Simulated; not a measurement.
What r²SCAN and CCSD(T) cost for InAlBBrF

InAlBBrF has 5 atoms, and is taken here with a charge of +1 and with spin multiplicity 1. A run at the CCSD(T)/def2-SVP level (104 basis functions) finished in 14 s, on 2 threads of an Arm Neoverse V1. Every run below took under a minute.

Neighbour distances include: In–Al 3.23 Å, Al–Br 2.78 Å, B–Br 2.00 Å, Al–B 2.12 Å. Single points, run with an electronic-structure code. Settings: core potential. Each run used 2 threads of an Arm Neoverse V1.

Method   Basis                       Energy (hartree)  Correlation energy (hartree)  HOMO–LUMO gap (eV)  Wall time  Notes
PBE0     def2-TZVPD (233 functions)  −3130.78151       –                             3.34                13 s       also forces
MP2      def2-TZVPP (202 functions)  −3128.52007       −0.91806                      –                   9.6 s      20 frozen orbitals
CCSD(T)  def2-SVP (104 functions)    −3127.67885       −0.63477                      –                   14 s       20 frozen orbitals

No ratio to PBE0/def2-TZVPD is drawn for MP2/def2-TZVPP or CCSD(T)/def2-SVP, since the runs differ in settings.

Another geometry was used too. Neighbour distances include: In–Al 3.25 Å, Al–Br 2.44 Å, B–Br 2.30 Å, Al–B 2.21 Å. Single point, computed with an electronic-structure code. Settings: def2-SVP (104 functions); no search from other starts; core potential. r²SCAN-D4 took 2.2 s on 2 threads of an Arm Neoverse V1. Result: energy −3130.73777 hartree.

The CCSD(T)/def2-SVP run was launched with:
    dft run input.yaml --threads 2 --pin off --max-ram 4350MiB --events-out events.jsonl --progress --plain --runs-dir runs

Times are wall-clock times, each measured once on a host shared with other jobs, which makes it rough. The times of the program are those of a development build of December 2026. Unless noted, its times include a search for a lower state from other starts. Results belong to these settings; their convergence is not shown here.
